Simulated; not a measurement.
# What HF and r²SCAN cost for GaAlSiH2O

GaAlSiH2O has 6 atoms, and is taken here with a charge of +1 and with spin multiplicity 2. A run at the r²SCAN-D4/def2-SVP level (92 basis functions) took 4.8 s, on 2 threads of an Arm Neoverse V2. Every run below took under ten seconds.

Neighbour distances include: Ga–Si 2.74 Å, Ga–O 2.32 Å, Si–O 1.70 Å, Al–O 1.73 Å. Single points, computed with an electronic-structure code. Settings: unrestricted. Each one ran with 2 threads of an Arm Neoverse V2.
- r²SCAN-D4 (def2-SVP, 92 functions; no search from other starts): 4.8 s; energy −2532.38598 hartree
- HF (STO-3G, 43 functions): 8.1 s; energy −2500.43364 hartree

No ratio is drawn from the two times, since the runs differ in settings. ⟨S²⟩ of the unrestricted determinant reaches 1.80, against 0.75 for a pure spin state.

The r²SCAN-D4/def2-SVP run was launched with `dft run input.yaml --threads 2 --pin off --max-ram 4350MiB --events-out events.jsonl --progress --plain --runs-dir runs`.

Times are wall-clock times, each measured once on a shared host, where other jobs can slow it. The times of the program are those of a development build of December 2026. Unless noted, its times include a search for a lower state from other starts. Results belong to these settings; their convergence is not shown here.
